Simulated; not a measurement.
# Sn32CO64: results and run times by method

The system is a supercell of composition Sn32CO64. A run at the HSE06 level (97 atoms, 1×1×1 k mesh) needed 33 s, on one NVIDIA H100 GPU and 4 threads of an AMD EPYC 7R13 (Zen 3), building on an earlier run. Every run below took under a minute.

Cell: 97 atoms, edges of 11.626, 11.626 and 13.654 Å, angles of 54°, 54° and 71.9°, 12.45 Å³ per atom. Single points with forces, computed with an electronic-structure code. Settings: no spin polarisation. Each run used one NVIDIA H100 GPU and 4 threads of an AMD EPYC 7R13 (Zen 3).
- PBE (plane waves to 420 eV with PAW (an earlier set); 2×2×2 shifted mesh; started from an earlier run; also populations and analysis of states): 21 s; gap 0.23 eV, largest force 0.179 eV/Å
- r²SCAN (plane waves to 500 eV with PAW (an earlier set); 1×1×1 mesh): 9.4 s; gap 2.09 eV, largest force 0.232 eV/Å
- HSE06 (plane waves to 420 eV with PAW (an earlier set); 1×1×1 mesh; started from an earlier run; also populations and analysis of states): 33 s; gap 2.45 eV, largest force 0.735 eV/Å

No ratio to PBE is drawn for r²SCAN or HSE06, since the runs differ in settings. At one k point in this cell, the results of HSE06 may be off.

Each time is the wall time of a single run on a shared host, where other jobs can slow it. Other jobs may have used the GPU too. The times of the program are those of a development build of December 2026. Gaps lie between the cell's highest filled and lowest empty level on the k mesh. The results hold for the settings shown, and need not be converged.
